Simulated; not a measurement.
C3H7Al: results and run times by method

C3H7Al (SMILES CC[CH][AlH+]) has 11 atoms, and is taken here with a charge of +1 and with spin multiplicity 2. A run at the r²SCAN-D4/def2-SVP level (95 basis functions) took 1.8 s, on 2 threads of an Intel Xeon Platinum 8488C (Sapphire Rapids). Every run below took under ten seconds.

Neighbour distances: Al–C 1.91 Å, C–C 1.49 to 1.52 Å, Al–H 1.53 Å, C–H 1.09 to 1.11 Å. Single points, run with an electronic-structure code. Settings: unrestricted. Each run used 2 threads of an Intel Xeon Platinum 8488C (Sapphire Rapids).

Method     Basis                    Energy (hartree)  Wall time  Notes
r²SCAN-D4  def2-SVP (95 functions)  −360.35224        1.8 s      no search from other starts
HF         STO-3G (31 functions)    −355.10493        0.14 s

No ratio is drawn from the two times, since the runs differ in settings.

The r²SCAN-D4/def2-SVP run was launched with:
    dft run input.yaml --threads 2 --pin off --max-ram 4350MiB --events-out events.jsonl --progress --plain --runs-dir runs

Times are wall-clock times, each measured once on a host shared with other jobs, which makes it rough. The times of the program are those of a development build of December 2026. Unless noted, its times include a search for a lower state from other starts. The results hold for the settings shown, and need not be converged.
